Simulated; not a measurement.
# CHClSi at 2 levels of theory: results, times and hardware

CHClSi has 4 atoms, and is taken here with a charge of +1 and with spin multiplicity 2. A run at the r²SCAN-D4/def2-SVP level (55 basis functions) needed 3.3 s, on 1 thread of an Intel Xeon Platinum 8259CL (Cascade Lake). Every run below took under ten seconds.

Neighbour distances: C–Cl 1.54 Å, Si–H 1.49 Å. No bond of normal length joins CCl and SiH, which come within 2.71 Å. Single points, run with an electronic-structure code. Settings: unrestricted. Each run used 1 thread of an Intel Xeon Platinum 8259CL (Cascade Lake).
- r²SCAN-D4 (def2-SVP, 55 functions; no search from other starts): 3.3 s; energy −787.48531 hartree
- HF (STO-3G, 24 functions): 0.91 s; energy −777.69750 hartree

No cost ratio is given, since the runs differ in settings.

The r²SCAN-D4/def2-SVP run was launched with `dft run input.yaml --threads 1 --pin off --max-ram 2610MiB --events-out events.jsonl --progress --plain --runs-dir runs`.

Each time is the wall time of a single run on a shared host, where other jobs can slow it. The times of the program are those of a development build of December 2026. Unless noted, its times include a search for a lower state from other starts. Results belong to these settings; their convergence is not shown here.
